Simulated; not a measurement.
# The cost of calculations on Al47O73

The system is a supercell of composition Al47O73 with a charge of −1 per cell. A run at the HSE06 level (120 atoms, 1×1×1 shifted k mesh) needed 24 s, on one NVIDIA GB200 GPU and 8 threads of an Arm Neoverse V2. Every run below took under a minute.

Cell: 120 atoms, edges of 9.548, 9.548 and 13.014 Å, angles of 90°, 90° and 120°, 8.56 Å³ per atom. Single point with forces, populations and analysis of states, computed with an electronic-structure code. Settings: plane waves to 420 eV with PAW; a 1×1×1 shifted k mesh; no spin polarisation; symmetry off. HSE06 took 24 s on one NVIDIA GB200 GPU and 8 threads of an Arm Neoverse V2. Result: gap 2.86 eV, largest force 0.837 eV/Å.

The forces show that the atoms are well away from equilibrium.

Starting cell: 120 atoms, edges of 9.548, 9.548 and 13.014 Å, angles of 90°, 90° and 120°, 8.56 Å³ per atom. Its atoms' positions may differ from those above. Relaxation of the atoms, computed with an electronic-structure code. Further output: populations. Settings: plane waves to 420 eV with PAW; a 1×1×1 shifted k mesh; no spin polarisation; symmetry off. PBEsol took 14 s on one NVIDIA GB200 GPU and 8 threads of an Arm Neoverse V2. Result: gap 1.47 eV.

The HSE06 run was launched with `dft run in.yaml --threads 8 --pin off --max-ram 118750MiB --runs-dir r --events-out ev --progress --plain --backend cuda --devices 0, --max-vram 170GiB`.

Each time is the wall time of a single run on a shared host, where other jobs can slow it. Other jobs may have used the GPU too. The times of the program are those of a development build of December 2026. Gaps lie between the cell's highest filled and lowest empty level on the k mesh. The 1×1×1 mesh is coarse, and a denser one would cost more. The results hold for the settings shown, and need not be converged.
